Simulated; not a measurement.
# C2H5BN at 5 levels of theory: results, times and hardware

C2H5BN has 9 atoms, and is taken here with a charge of −1 and with spin multiplicity 1. A run at the B3LYP-D4/def2-TZVPPD level (233 basis functions) took 4.4 s, on 2 threads of an Arm Neoverse V1. Every run below took under a minute.

Neighbour distances include: C–N 1.31 Å, C–C 1.52 Å, B–C 1.51 Å, N–H 1.02 Å. Single points, computed with an electronic-structure code. Settings: def2-TZVPPD (233 functions). Hardware for each run: 2 threads of an Arm Neoverse V1.

| Method | Energy (hartree) | HOMO–LUMO gap (eV) | Wall time |
| --- | --- | --- | --- |
| PBE-D4 | −158.59236 | – | 3.2 s |
| r²SCAN-D4 | −158.70215 | – | 6.5 s |
| B3LYP-D4 | −158.82384 | – | 4.4 s |
| PBE0-D4 | −158.60284 | 2.95 | 3.8 s |
| ωB97M-V | −158.72188 | – | 14 s |

With matching settings and hardware, r²SCAN-D4 took about 2.0 times as long as PBE-D4, and ωB97M-V about 4.2 times. The highest filled level lies above zero in at least one run, where the extra charge is then held only by the finite basis.

The B3LYP-D4 run was launched with `dft run in.yaml --threads 2 --pin off --events-out ev --progress --plain --max-ram 4352MiB`.

Times are wall-clock times, each measured once on a host shared with other jobs, which makes it rough. The program was a development build of December 2026, and later builds may differ in speed. Unless noted, its times include a search for a lower state from other starts. Results belong to these settings; their convergence is not shown here.
